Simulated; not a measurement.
What PBE and CCSD(T) cost for GeSiH6O4

GeSiH6O4 (SMILES [OH][GeH2][O][SiH](O)O) has 12 atoms, and is taken here as neutral and with spin multiplicity 1. A run at the CCSD(T)/def2-TZVPP level (298 basis functions) finished in 14 s, on one NVIDIA H100 GPU and 2 threads of an AMD EPYC 7R13 (Zen 3).

Neighbour distances include: Ge–O 1.76 to 1.79 Å, Si–O 1.62 to 1.65 Å, Ge–H 1.53 to 1.54 Å, Si–H 1.48 Å. Single points, run with an electronic-structure code. Each one ran with one NVIDIA H100 GPU and 2 threads of an AMD EPYC 7R13 (Zen 3).

Method     Basis                       Energy (hartree)  Correlation energy (hartree)  HOMO–LUMO gap (eV)  Dipole (D)  Wall time  Notes
PBE-D4     def2-TZVPP (298 functions)  −2670.57938       –                             6.52                2.40        3.2 s      also forces
r²SCAN-D4  def2-TZVPP (298 functions)  −2671.18915       –                             7.41                2.46        3.4 s      also forces
PBE0-D4    def2-TZVPP (298 functions)  −2670.66357       –                             9.02                –           3.1 s
ωB97M-V    def2-TZVPP (298 functions)  −2671.14165       –                             12.87               2.49        9.5 s      also forces
ωB97X-V    def2-TZVPP (298 functions)  −2671.02745       –                             13.42               –           7.0 s
B2PLYP     def2-TZVPP (298 functions)  −2670.69058       –                             –                   –           5.5 s      18 frozen orbitals
MP2        def2-QZVPP (567 functions)  −2669.37602       −1.68295                      –                   –           6.5 s      18 frozen orbitals
CCSD(T)    def2-TZVPP (298 functions)  −2669.02336       −1.39750                      –                   –           14 s       18 frozen orbitals

No ratio to PBE-D4/def2-TZVPP is drawn for the higher levels, because of different settings or a GPU on a shared host.

The CCSD(T)/def2-TZVPP run was launched with:
    dft run in.yaml --threads 2 --pin off --events-out ev --progress --plain --max-ram 20480MiB --backend cuda --devices 0, --max-vram 18GiB

Times are wall-clock times, each measured once on a shared host, where other jobs can slow it. Other jobs may have used the GPU too. The times of the program are those of a development build of December 2026. Unless noted, its times include a search for a lower state from other starts. Results belong to these settings; their convergence is not shown here.
